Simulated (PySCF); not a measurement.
# C5H8O2S: results and run times by method

C5H8O2S (SMILES C=CC=CS(C)(=O)=O) has 16 atoms, and is taken here as neutral and with spin multiplicity 1. An NMR calculation at the PBE0/pcSseg-1 level (183 basis functions) took 31 s in PySCF, on 1 thread of an AMD EPYC 7R43 (Zen 3). Every run below took under a minute.

Neighbour distances: S–O 1.46 Å, C–S 1.77 to 1.78 Å, C–C 1.34 to 1.45 Å, C–H 1.09 to 1.10 Å. TDDFT calculation with polarisability, run with PySCF 2.14.0 (with in-house routines). Settings: def2-SVPD (237 functions); density fitting; continuum solvent, benzene. CAM-B3LYP (6 singlets) took 54 s on 1 thread of an AMD EPYC 7R43 (Zen 3). Result: lowest singlet excitation 5.36 eV, HOMO–LUMO gap 8.01 eV.

The geometry is the same as above. NMR calculation with field gradients, run with PySCF 2.14.0 (with in-house routines). Settings: pcSseg-1 (183 functions); density fitting; continuum solvent, benzene. PBE0 took 31 s on 1 thread of an AMD EPYC 7R43 (Zen 3). Result: mean C shielding 61.0 ppm, mean H shielding 26.14 ppm, HOMO–LUMO gap 5.69 eV.

Times are wall-clock times, each measured once on a shared host, where other jobs can slow it. The results hold for the settings shown, and need not be converged.
